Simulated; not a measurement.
# What PBE and B3LYP cost for WSe2

WSe2 has 3 atoms, and is taken here with a charge of +1 and with spin multiplicity 2. A run at the B3LYP-D4/def2-TZVP level (136 basis functions) finished in 7.5 s, on 4 threads of an Intel Xeon Platinum 8488C (Sapphire Rapids), building on an earlier run.

Neighbour distances: W–Se 2.22 Å, Se–Se 2.15 Å. Single points, computed with an electronic-structure code. Settings: def2-TZVP (136 functions); unrestricted; no search from other starts; core potential; started from an earlier run. Hardware for each run: 4 threads of an Intel Xeon Platinum 8488C (Sapphire Rapids).

| Method | Energy (hartree) | Wall time | Notes |
| --- | --- | --- | --- |
| PBE-D4 | −4869.14349 | 5.5 s | also forces |
| r²SCAN-D4 | −4869.82820 | 22 s |  |
| B3LYP-D4 | −4869.89975 | 7.5 s |  |
| PBE0-D4 | −4869.22960 | 8.5 s |  |
| r²SCAN0-D4 | −4869.74879 | 24 s |  |

No ratio to PBE-D4 is drawn for the higher levels, since the runs differ in settings. ⟨S²⟩ of the unrestricted determinant reaches 2.46, against 0.75 for a pure spin state.

The B3LYP-D4 run was launched with `dft run in.yaml --threads 4 --pin off --events-out ev --progress --plain --max-ram 3916MiB`.

Each time is the wall time of a single run on a shared host, where other jobs can slow it. The times of the program are those of a development build of December 2026. The results hold for the settings shown, and need not be converged.
